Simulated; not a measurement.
# How long does r²SCAN take for ZrCl3?

The system is a crystal of composition ZrCl3. A relaxation of cell and atoms at the r²SCAN level (8 atoms, 6×12×4 k mesh) needed 5.1 min, on 2 threads of an Intel Xeon Platinum 8259CL (Cascade Lake).

Starting cell: 8 atoms, space group P2_1/m, edges of 7.122, 3.217 and 9.177 Å, angles of 90°, 101° and 90°, 25.80 Å³ per atom. Relaxation of cell and atoms, computed with an electronic-structure code. Settings: plane waves to 500 eV with PAW; a 6×12×4 k mesh; no spin polarisation. r²SCAN took 5.1 min on 2 threads of an Intel Xeon Platinum 8259CL (Cascade Lake). Result: relaxed volume 25.95 Å³/atom, no gap.

Starting cell: 8 atoms, space group P2_1/m, edges of 5.018, 3.558 and 8.979 Å, angles of 90°, 97.1° and 90°, 19.88 Å³ per atom. Relaxation of cell and atoms, run with an electronic-structure code. Settings: plane waves to 420 eV with PAW; a 4×6×2 k mesh; no spin polarisation. PBEsol took 85 s on 2 threads of an Arm Neoverse V2. Result: relaxed volume 25.77 Å³/atom, no gap.

The r²SCAN run was launched with `dft run input.yaml --threads 2 --pin off --max-ram 5120MiB --backend cpu --events-out ev --progress --plain --runs-dir out`.

Each time is the wall time of a single run on a host shared with other jobs, which makes it rough. The times of the program are those of a development build of December 2026. Results belong to these settings; their convergence is not shown here.
